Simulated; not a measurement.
CH5BrFGaOSi at 8 levels of theory: results, times and hardware

CH5BrFGaOSi has 11 atoms, and is taken here with a charge of +1 and with spin multiplicity 2. A run at the CCSD(T)/def2-TZVPP level (301 basis functions) finished in 80 s, on one NVIDIA H100 GPU and 2 threads of an AMD EPYC 7R13 (Zen 3). Every run below took under five minutes.

Neighbour distances include: Ga–Br 2.28 Å, Ga–F 2.17 Å, Ga–O 1.85 Å, Si–C 1.92 Å. Single points, computed with an electronic-structure code. Settings: unrestricted. Each run used one NVIDIA H100 GPU and 2 threads of an AMD EPYC 7R13 (Zen 3).

Method     Basis                       Energy (hartree)  Correlation energy (hartree)  Wall time  Notes
PBE-D4     def2-TZVPP (301 functions)  −5003.46214       –                             9.5 s
r²SCAN-D4  def2-TZVPP (301 functions)  −5004.35809       –                             11 s
B3LYP-D4   def2-TZVPP (301 functions)  −5004.61550       –                             7.5 s
PBE0-D4    def2-TZVPP (301 functions)  −5003.60702       –                             6.5 s
ωB97M-V    def2-TZVPP (301 functions)  −5004.15423       –                             13 s
B2PLYP     def2-TZVPP (301 functions)  −5003.48533       –                             10 s       26 frozen orbitals
MP2        def2-QZVPP (569 functions)  −5001.47790       −1.84757                      25 s       26 frozen orbitals
CCSD(T)    def2-TZVPP (301 functions)  −5000.84243       −1.32073                      80 s       26 frozen orbitals

No ratio to PBE-D4/def2-TZVPP is drawn for the higher levels, because of different settings or searches for a lower state.

The CCSD(T)/def2-TZVPP run was launched with:
    dft run in.yaml --threads 2 --pin off --events-out ev --progress --plain --max-ram 22528MiB --backend cuda --devices 0, --max-vram 18GiB

Each time is the wall time of a single run on a host shared with other jobs, which makes it rough. Other jobs may have used the GPU too. The times of the program are those of a development build of December 2026. Unless noted, its times include a search for a lower state from other starts. The results hold for the settings shown, and need not be converged.
